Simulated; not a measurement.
# How long does r²SCAN take for C2H2FSe?

C2H2FSe (SMILES [H][Se+4]([H])([C-3])(=[C-2])F) has 6 atoms, and is taken here with a charge of −1 and with spin multiplicity 1. A run at the r²SCAN-D4/def2-SVPD level (120 basis functions) took 2.5 s, on 2 threads of an Arm Neoverse V1. Every run below took under ten seconds.

Neighbour distances: Se–F 1.23 Å, C–Se 1.33 Å, Se–H 1.35 Å. Single points, run with an electronic-structure code. Each run used 2 threads of an Arm Neoverse V1.
- r²SCAN-D4 (def2-SVPD, 120 functions; no search from other starts): 2.5 s; energy −2576.81818 hartree
- HF (STO-3G, 35 functions): 0.42 s; energy −2545.45410 hartree

No cost ratio is given, since the runs differ in settings.

The r²SCAN-D4/def2-SVPD run was launched with `dft run input.yaml --threads 2 --pin off --max-ram 4350MiB --events-out events.jsonl --progress --plain --runs-dir runs`.

Times are wall-clock times, each measured once on a shared host, where other jobs can slow it. The program was a development build of December 2026, and later builds may differ in speed. Unless noted, its times include a search for a lower state from other starts. The results hold for the settings shown, and need not be converged.
